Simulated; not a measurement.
# How long does PBE0 take for C2HPSi?

C2HPSi (SMILES C1=C2P=[Si]12) has 5 atoms, and is taken here as neutral and with spin multiplicity 3, which need not be its ground state. A run at the PBE0/def2-TZVPD level (169 basis functions) finished in 11 s, on 1 thread of an Intel Xeon 6975P-C (Granite Rapids). Every run below took under a minute.

Neighbour distances include: Si–P 2.19 Å, C–P 1.74 Å, Si–C 1.97 to 2.02 Å, C–C 1.28 Å. Single point, computed with an electronic-structure code. Settings: def2-TZVPD (169 functions); unrestricted. PBE0 took 11 s on 1 thread of an Intel Xeon 6975P-C (Granite Rapids). Result: energy −707.19650 hartree.

Another geometry was used too. Neighbour distances include: Si–P 2.20 Å, C–P 1.75 Å, Si–C 1.97 to 2.01 Å, C–C 1.29 Å. Single point, computed with an electronic-structure code. Settings: def2-SVP (69 functions); unrestricted; no search from other starts. r²SCAN-D4 took 1.9 s on 1 thread of an Intel Xeon 6975P-C (Granite Rapids). Result: energy −707.14121 hartree.

The PBE0/def2-TZVPD run was launched with `dft run input.yaml --threads 1 --pin off --max-ram 2610MiB --events-out events.jsonl --progress --plain --runs-dir runs`.

Times are wall-clock times, each measured once on a shared host, where other jobs can slow it. The program was a development build of December 2026, and later builds may differ in speed. Unless noted, its times include a search for a lower state from other starts. The results hold for the settings shown, and need not be converged.
